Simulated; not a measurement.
# The cost of calculations on CH4AlS

CH4AlS has 7 atoms, and is taken here with a charge of −1 and with spin multiplicity 1. A run at the r²SCAN-D4/def2-SVPD level (103 basis functions) took 1.5 s, on 2 threads of an Arm Neoverse V1.

Neighbour distances include: Al–S 2.67 Å, C–S 1.64 Å, Al–C 2.06 Å, Al–H 1.60 to 1.61 Å. Single points, run with an electronic-structure code. Each one ran with 2 threads of an Arm Neoverse V1.

| Method | Basis | Energy (hartree) | Wall time | Notes |
| --- | --- | --- | --- | --- |
| r²SCAN-D4 | def2-SVPD (103 functions) | −680.81064 | 1.5 s | no search from other starts |
| HF | STO-3G (27 functions) | −671.68649 | 0.10 s |  |

No ratio is drawn from the two times, since the runs differ in settings.

The r²SCAN-D4/def2-SVPD run was launched with `dft run input.yaml --threads 2 --pin off --max-ram 4350MiB --events-out events.jsonl --progress --plain --runs-dir runs`.

Each time is the wall time of a single run on a host shared with other jobs, which makes it rough. The times of the program are those of a development build of December 2026. Unless noted, its times include a search for a lower state from other starts. Results belong to these settings; their convergence is not shown here.
